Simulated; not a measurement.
What PBE and CCSD(T) cost for Si2NH6OCl

Si2NH6OCl has 11 atoms, and is taken here with a charge of +1 and with spin multiplicity 2. A run at the CCSD(T)/def2-TZVPP level (272 basis functions) needed 31 s, on one NVIDIA H100 GPU and 2 threads of an AMD EPYC 7R13 (Zen 3). Every run below took under a minute.

Neighbour distances include: Si–Cl 2.07 Å, Si–O 1.62 to 1.64 Å, Si–N 1.69 Å, Si–H 1.47 to 1.48 Å. Single points, computed with an electronic-structure code. Settings: unrestricted. Each one ran with one NVIDIA H100 GPU and 2 threads of an AMD EPYC 7R13 (Zen 3).

Method     Basis                       Energy (hartree)  Correlation energy (hartree)  Wall time  Notes
PBE-D4     def2-TZVPP (272 functions)  −1172.04833       –                             17 s
r²SCAN-D4  def2-TZVPP (272 functions)  −1172.53435       –                             16 s
B3LYP-D4   def2-TZVPP (272 functions)  −1172.74916       –                             13 s
PBE0-D4    def2-TZVPP (272 functions)  −1172.13347       –                             15 s
ωB97M-V    def2-TZVPP (272 functions)  −1172.54859       –                             8.0 s
B2PLYP     def2-TZVPP (272 functions)  −1172.20315       –                             5.5 s      17 frozen orbitals
MP2        def2-QZVPP (504 functions)  −1171.06107       −0.89480                      19 s       17 frozen orbitals
CCSD(T)    def2-TZVPP (272 functions)  −1171.04817       −0.92047                      31 s       17 frozen orbitals

No ratio to PBE-D4/def2-TZVPP is drawn for the higher levels, because of different settings or searches for a lower state.

The CCSD(T)/def2-TZVPP run was launched with:
    dft run in.yaml --threads 2 --pin off --events-out ev --progress --plain --max-ram 22528MiB --backend cuda --devices 0, --max-vram 18GiB

Each time is the wall time of a single run on a shared host, where other jobs can slow it. Other jobs may have used the GPU too. The times of the program are those of a development build of December 2026. Unless noted, its times include a search for a lower state from other starts. Results belong to these settings; their convergence is not shown here.
